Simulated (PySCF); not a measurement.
# The cost of calculations on C2H8BN

C2H8BN has 12 atoms, and is taken here with a charge of +1 and with spin multiplicity 2. A run at the TPSSh/6-311+G** level (136 basis functions) took 2.9 min in PySCF, on 1 thread of an Arm Neoverse V1.

Neighbour distances include: C–N 1.45 Å, B–N 1.38 Å, C–C 1.52 Å, N–H 1.01 Å. Single points, computed with PySCF 2.14.0. Settings: unrestricted. Hardware for each run: 1 thread of an Arm Neoverse V1.

| Method | Basis | Energy (hartree) | Wall time |
| --- | --- | --- | --- |
| PBE | aug-pc-1 (164 functions) | −160.03745 | 1.7 min |
| TPSSh | 6-311+G** (136 functions) | −160.35681 | 2.9 min |

No ratio is drawn from the two times, since the runs differ in settings.

The TPSSh/6-311+G** run was launched with `OMP_NUM_THREADS=1 python calc.py`.

Times are wall-clock times, each measured once on a host shared with other jobs, which makes it rough. Results belong to these settings; their convergence is not shown here.
